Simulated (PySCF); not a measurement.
# What BP86 and PBE0 cost for C4BrF7O

C4BrF7O (SMILES FC(F)=C(F)OC(F)(F)C(F)(F)Br) has 13 atoms, and is taken here as neutral and with spin multiplicity 1. A run at the PBE0/def2-SVP level (200 basis functions) took 18 s in PySCF, on 1 thread of an Arm Neoverse V1. Every run below took under a minute.

Neighbour distances: C–Br 1.93 Å, C–F 1.32 to 1.35 Å, C–O 1.35 to 1.38 Å, C–C 1.33 to 1.55 Å. Single points, run with PySCF 2.14.0 (with in-house routines). Settings: density fitting. Each one ran with 1 thread of an Arm Neoverse V1.

| Method | Basis | Energy (hartree) | HOMO–LUMO gap (eV) | Dipole (D) | Wall time |
| --- | --- | --- | --- | --- | --- |
| BP86 | pcseg-1 (195 functions) | −3500.44413 | 4.31 | 0.23 | 32 s |
| PBE0 | def2-SVP (200 functions) | −3498.41696 | 6.83 | 0.17 | 18 s |

No ratio is drawn from the two times, since the runs differ in settings.

Times are wall-clock times, each measured once on a host shared with other jobs, which makes it rough. The results hold for the settings shown, and need not be converged.
